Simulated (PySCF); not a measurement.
# What revPBE and CAM-B3LYP cost for TbH2S2

TbH2S2 has 5 atoms, and is taken here with a charge of +2 and with spin multiplicity 1. A run at the CAM-B3LYP level (76 basis functions) took 4.3 s in PySCF, on 2 threads of an Arm Neoverse V2, building on an earlier run. Every run below took under ten seconds.

Neighbour distances: Tb–S 2.36 Å, S–H 1.37 Å. Single points with forces, computed with PySCF 2.14.0. Settings: Tb lcecp-2-SVP with ECP53, S def2-SVP, H def2-SVP (76 functions); density fitting; 7 f electrons in the core, outside the multiplicity; started from an earlier run. Each one ran with 2 threads of an Arm Neoverse V2.
- revPBE: 3.9 s; energy −839.91987 hartree, HOMO–LUMO gap 2.75 eV
- CAM-B3LYP: 4.3 s; energy −839.96480 hartree, HOMO–LUMO gap 6.77 eV

No ratio is drawn from the two times, because of a start from an earlier run.

The CAM-B3LYP run was launched with `OMP_NUM_THREADS=2 python run.py`.

Times are wall-clock times, each measured once on a host shared with other jobs, which makes it rough. The results hold for the settings shown, and need not be converged.
